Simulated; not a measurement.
# C6H5FSe at 3 levels of theory: results, times and hardware

C6H5FSe (SMILES Fc1ccccc1[SeH]) has 13 atoms, and is taken here as neutral and with spin multiplicity 1. A run at the CCSD(T)/def2-SVP level (155 basis functions) took 83 s, on 2 threads of an Intel Xeon at 2.7 GHz. Every run below took under five minutes.

Neighbour distances include: C–Se 1.91 Å, C–F 1.35 Å, C–C 1.40 to 1.41 Å, Se–H 1.48 Å. Single points, computed with an electronic-structure code. Each one ran with 2 threads of an Intel Xeon at 2.7 GHz.

| Method | Basis | Energy (hartree) | Correlation energy (hartree) | Wall time | Notes |
| --- | --- | --- | --- | --- | --- |
| MP2 | def2-TZVPP (335 functions) | −2730.97366 | −1.46401 | 25 s | 16 frozen orbitals |
| CCSD(T) | def2-SVP (155 functions) | −2730.11814 | −1.28011 | 83 s | 16 frozen orbitals |

No ratio is drawn from the two times, since the runs differ in settings.

Another geometry was used too. Neighbour distances include: C–Se 1.91 Å, C–F 1.35 Å, C–C 1.38 to 1.39 Å, Se–H 1.44 Å. Single point, run with an electronic-structure code. Settings: def2-SVP (155 functions); no search from other starts. r²SCAN-D4 took 3.6 s on 2 threads of an Intel Xeon at 2.7 GHz. Result: energy −2732.31776 hartree, HOMO–LUMO gap 4.26 eV.

The CCSD(T)/def2-SVP run was launched with `dft run input.yaml --threads 2 --pin off --max-ram 5220MiB --events-out events.jsonl --progress --plain --runs-dir runs`.

Times are wall-clock times, each measured once on a shared host, where other jobs can slow it. The times of the program are those of a development build of December 2026. Unless noted, its times include a search for a lower state from other starts. Results belong to these settings; their convergence is not shown here.
